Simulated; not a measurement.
# What PBE and r²SCAN cost for Sc4Ti3O12

The system is a periodic cell of composition Sc4Ti3O12. A run at the r²SCAN level (19 atoms, 4×4×4 k mesh) took 4.3 min, on 1 thread of an Arm Neoverse V1.

Cell: 19 atoms, space group P1, edges of 5.929, 6.056 and 6.080 Å, angles of 99°, 99.5° and 98.9°, 11.00 Å³ per atom. Single points with forces, stress, populations and field gradients, run with an electronic-structure code. Settings: a 4×4×4 k mesh; no spin polarisation. Each run used 1 thread of an Arm Neoverse V1.
- PBE (plane waves to 420 eV with PAW): 2.0 min; gap 2.84 eV, pressure −1.8 GPa, largest force 0.133 eV/Å
- r²SCAN (plane waves to 500 eV with PAW): 4.3 min; gap 3.21 eV, pressure −6.2 GPa, largest force 0.223 eV/Å

No cost ratio is given, since the runs differ in settings.

The r²SCAN run was launched with `dft run input.yaml --threads 1 --pin off --max-ram 2560MiB --backend cpu --events-out ev --progress --plain --runs-dir out`.

Times are wall-clock times, each measured once on a host shared with other jobs, which makes it rough. The program was a development build of December 2026, and later builds may differ in speed. Gaps are read on the k mesh, which can miss the band edges. The results hold for the settings shown, and need not be converged.
